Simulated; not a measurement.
# CHFO2 at 2 levels of theory: results, times and hardware

CHFO2 (SMILES O=C(O)F) has 5 atoms, and is taken here as neutral and with spin multiplicity 1. A run at the r²SCAN-D4/def2-SVP level (61 basis functions) finished in 0.76 s, on 2 threads of an Arm Neoverse V2.

Neighbour distances: C–F 1.34 Å, C–O 1.18 to 1.31 Å, O–H 0.97 Å. Single points, run with an electronic-structure code. Hardware for each run: 2 threads of an Arm Neoverse V2.
- r²SCAN-D4 (def2-SVP, 61 functions; no search from other starts): 0.76 s; energy −288.66111 hartree
- HF (STO-3G, 21 functions): 0.06 s; energy −283.68248 hartree

No cost ratio is given, since the runs differ in settings.

The r²SCAN-D4/def2-SVP run was launched with `dft run input.yaml --threads 2 --pin off --max-ram 4350MiB --events-out events.jsonl --progress --plain --runs-dir runs`.

Times are wall-clock times, each measured once on a shared host, where other jobs can slow it. The times of the program are those of a development build of December 2026. Unless noted, its times include a search for a lower state from other starts. The results hold for the settings shown, and need not be converged.
